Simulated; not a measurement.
# Timings for In3Ga5N8: r²SCAN and HSE06

The system is a periodic cell of composition In3Ga5N8. A run at the HSE06 level (96 atoms, 1×1×1 k mesh) needed 50 s, on one NVIDIA GB300 GPU and 8 threads of an Arm Neoverse V2.

Cell: 96 atoms, space group P1, edges of 9.957, 11.470 and 10.750 Å, angles of 90°, 12.79 Å³ per atom. Single points with forces, populations and analysis of states, run with an electronic-structure code. Settings: a 1×1×1 k mesh; no spin polarisation. Hardware for each run: one NVIDIA GB300 GPU and 8 threads of an Arm Neoverse V2.

| Method | Basis | Gap (eV) | Largest force (eV/Å) | Wall time |
| --- | --- | --- | --- | --- |
| r²SCAN | PAW, 500 eV | 1.17 | 0.124 | 6.2 s |
| HSE06 | PAW, 420 eV | 2.00 | 0.162 | 50 s |

No cost ratio is given, since the runs differ in settings.

The HSE06 run was launched with `dft run in.yaml --threads 8 --pin off --max-ram 118750MiB --runs-dir r --events-out ev --progress --plain --backend cuda --devices 0,`.

Each time is the wall time of a single run on a host shared with other jobs, which makes it rough. Other jobs may have used the GPU too. The program was a development build of December 2026, and later builds may differ in speed. Gaps are read on the k mesh, which can miss the band edges. Results belong to these settings; their convergence is not shown here.
